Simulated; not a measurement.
C4F8 at 2 levels of theory: results, times and hardware

C4F8 (SMILES FC(=C(F)C(F)(F)F)C(F)(F)F) has 12 atoms, and is taken here as neutral and with spin multiplicity 3, which need not be its ground state. A run at the B97/def2-TZVPP level (372 basis functions) took 71 s, on one NVIDIA H100 GPU and 4 threads of an AMD EPYC 7R13 (Zen 3). Every run below took under five minutes.

Neighbour distances: C–F 1.32 to 1.33 Å, C–C 1.33 to 1.52 Å. Single points with forces, computed with an electronic-structure code. Settings: unrestricted. Each one ran with one NVIDIA H100 GPU and 4 threads of an AMD EPYC 7R13 (Zen 3).

Method  Basis                        Energy (hartree)  Dipole (D)  Wall time
SVWN5   aug-cc-pVDZ (276 functions)  −944.72795        1.06        3.4 s
B97     def2-TZVPP (372 functions)   −951.07632        0.97        71 s

No cost ratio is given, since the runs differ in settings.

The B97/def2-TZVPP run was launched with:
    dft run in.yaml --threads 4 --pin off --events-out ev --progress --plain --max-ram 66560MiB --backend cuda --devices 0, --max-vram 37GiB

Each time is the wall time of a single run on a shared host, where other jobs can slow it. Other jobs may have used the GPU too. The program was a development build of December 2026, and later builds may differ in speed. Unless noted, its times include a search for a lower state from other starts. The results hold for the settings shown, and need not be converged.
